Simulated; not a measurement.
# C5H7ClOS at 3 levels of theory: results, times and hardware

C5H7ClOS (SMILES C=CCOC(=S)CCl) has 15 atoms, and is taken here as neutral and with spin multiplicity 1. A run at the CCSD(T)/def2-SVP level (155 basis functions) needed 52 s, on 4 threads of an Arm Neoverse V1. Every run below took under a minute.

Neighbour distances include: C–Cl 1.81 Å, C–S 1.64 Å, C–O 1.32 to 1.44 Å, C–C 1.33 to 1.51 Å. Single points, computed with an electronic-structure code. Hardware for each run: 4 threads of an Arm Neoverse V1.
- MP2 (def2-TZVPP, 368 functions; 16 frozen orbitals): 17 s; energy −1126.80192 hartree, correlation energy −1.40966 hartree
- CCSD(T) (def2-SVP, 155 functions; 16 frozen orbitals): 52 s; energy −1126.01929 hartree, correlation energy −1.23051 hartree

No cost ratio is given, since the runs differ in settings.

Another geometry was used too. Neighbour distances include: C–Cl 1.79 Å, C–S 1.63 Å, C–O 1.32 to 1.43 Å, C–C 1.32 to 1.50 Å. Single point, computed with an electronic-structure code. Settings: def2-SVP (155 functions); no search from other starts. r²SCAN-D4 took 3.3 s on 4 threads of an Arm Neoverse V1. Result: energy −1127.64063 hartree.

The CCSD(T)/def2-SVP run was launched with `dft run input.yaml --threads 4 --pin off --max-ram 7830MiB --events-out events.jsonl --progress --plain --runs-dir runs`.

Times are wall-clock times, each measured once on a host shared with other jobs, which makes it rough. The times of the program are those of a development build of December 2026. Unless noted, its times include a search for a lower state from other starts. Results belong to these settings; their convergence is not shown here.
